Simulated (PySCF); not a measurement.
# Timings for C8H7ClO: WP04 and B3LYP

C8H7ClO (SMILES Cc1ccccc(Cl)c1=O) has 17 atoms, and is taken here as neutral and with spin multiplicity 1. A run at the B3LYP/def2-SVP level (179 basis functions) finished in 31 s in PySCF, on 1 thread of an Arm Neoverse N1. Every run below took under a minute.

Neighbour distances: C–Cl 1.73 Å, C–O 1.22 Å, C–C 1.36 to 1.50 Å, C–H 1.08 to 1.09 Å. NMR calculation, computed with PySCF 2.14.0 (with in-house routines). Settings: 6-31G* (158 functions); density fitting. WP04 took 47 s on 1 thread of an Arm Neoverse N1. Result: mean C shielding 63.2 ppm, mean H shielding 27.76 ppm, HOMO–LUMO gap 3.60 eV.

The geometry is the same as above. Single point, computed with PySCF 2.14.0 (with in-house routines). Settings: def2-SVP (179 functions); density fitting. B3LYP took 31 s on 1 thread of an Arm Neoverse N1. Result: energy −844.04065 hartree, HOMO–LUMO gap 4.06 eV, dipole 4.38 D.

Times are wall-clock times, each measured once on a host shared with other jobs, which makes it rough. Results belong to these settings; their convergence is not shown here.
